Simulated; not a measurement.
Hf6In2O15 at 3 levels of theory: results, times and hardware

The system is a periodic cell of composition Hf6In2O15. A relaxation of cell and atoms at the r²SCAN level (23 atoms, 2×4×4 k mesh) finished in 78 s, on 8 threads of an AMD EPYC 9R45 (Zen 5). Every run below took under five minutes.

Starting cell: 23 atoms, space group P1, edges of 10.439, 5.005 and 5.033 Å, angles of 90°, 11.43 Å³ per atom. Relaxations of cell and atoms, run with an electronic-structure code. Settings: a 2×4×4 k mesh; no spin polarisation.

Method  Basis                         Relaxed volume (Å³/atom)  Gap (eV)  Wall time  Hardware
PBE     PAW (an earlier set), 420 eV  12.19                     2.34      79 s       8 threads, Intel Xeon 6975P-C (Granite Rapids)
PBEsol  PAW (an earlier set), 420 eV  11.75                     2.34      64 s       8 threads, Intel Xeon 6975P-C (Granite Rapids)
r²SCAN  PAW (an earlier set), 500 eV  11.84                     2.84      78 s       8 threads, AMD EPYC 9R45 (Zen 5)

No ratio to PBE is drawn for r²SCAN, since the runs differ in hardware and settings.

The r²SCAN run was launched with:
    dft run input.yaml --threads 8 --pin off --max-ram 24576MiB --backend cpu --events-out ev --progress --plain --runs-dir out

Each time is the wall time of a single run on a shared host, where other jobs can slow it. The times of the program are those of a development build of December 2026. Gaps are read on the k mesh, which can miss the band edges. The results hold for the settings shown, and need not be converged.
